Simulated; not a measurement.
# Se2S: results and run times by method

Se2S has 3 atoms, and is taken here as neutral and with spin multiplicity 3, which need not be its ground state. A run at the PBE0-D4/def2-TZVP level (133 basis functions) finished in 5.5 s, on 4 threads of an Arm Neoverse V1. Every run below took under ten seconds.

Neighbour distances: Se–Se 2.27 Å, Se–S 2.15 to 2.28 Å. Single points, run with an electronic-structure code. Settings: def2-TZVP (133 functions); unrestricted; no search from other starts. Hardware for each run: 4 threads of an Arm Neoverse V1.

| Method | Energy (hartree) | Wall time | Notes |
| --- | --- | --- | --- |
| PBE-D4 | −5200.37822 | 2.1 s | started from an earlier run |
| r²SCAN-D4 | −5201.20406 | 6.5 s | started from an earlier run |
| PBE0-D4 | −5200.54907 | 5.5 s |  |

No ratio to PBE-D4 is drawn for r²SCAN-D4 or PBE0-D4, because of different settings or a start from an earlier run.

The PBE0-D4 run was launched with `dft run in.yaml --threads 4 --pin off --events-out ev --progress --plain --max-ram 3916MiB`.

Each time is the wall time of a single run on a shared host, where other jobs can slow it. The times of the program are those of a development build of December 2026. Results belong to these settings; their convergence is not shown here.
